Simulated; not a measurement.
The cost of calculations on CHNZn

CHNZn (SMILES N#[C][ZnH]) has 4 atoms, and is taken here as neutral and with spin multiplicity 1. A run at the CCSD(T)/def2-TZVPP level (140 basis functions) finished in 15 s, on 2 threads of an Arm Neoverse V1.

Neighbour distances at the start: Zn–C 1.91 Å, C–N 1.15 Å, Zn–H 1.52 Å. Geometry optimisations, computed with an electronic-structure code. Settings: def2-TZVPP (140 functions). Each run used 2 threads of an Arm Neoverse V1.

Method     Energy (hartree)  Dipole (D)  Wall time  Notes
PBE-D4     −1872.48937       3.47        7.2 s
r²SCAN-D4  −1872.79887       3.51        14 s
B3LYP-D4   −1872.92484       3.63        11 s
B2PLYP     −1872.52064       –           37 s       11 frozen orbitals

No ratio to PBE-D4 is drawn for r²SCAN-D4, B3LYP-D4 or B2PLYP, because of possibly different numbers of steps.

Neighbour distances: Zn–C 1.91 Å, C–N 1.15 Å, Zn–H 1.52 Å. Single points, computed with an electronic-structure code. Settings: def2-TZVPP (140 functions). Each run used 2 threads of an Arm Neoverse V1.

Method   Energy (hartree)  Correlation energy (hartree)  Wall time  Notes
PBE-D4   −1872.48900       –                             1.2 s
CCSD(T)  −1871.56029       −0.83428                      15 s       11 frozen orbitals

At the same numerical settings on the same kind of machine, CCSD(T) took about 12 times as long as PBE-D4.

The CCSD(T) run was launched with:
    dft run in.yaml --threads 2 --pin off --events-out ev --progress --plain --max-ram 4352MiB

Each time is the wall time of a single run on a shared host, where other jobs can slow it. The program was a development build of December 2026, and later builds may differ in speed. Unless noted, its times include a search for a lower state from other starts. Results belong to these settings; their convergence is not shown here.
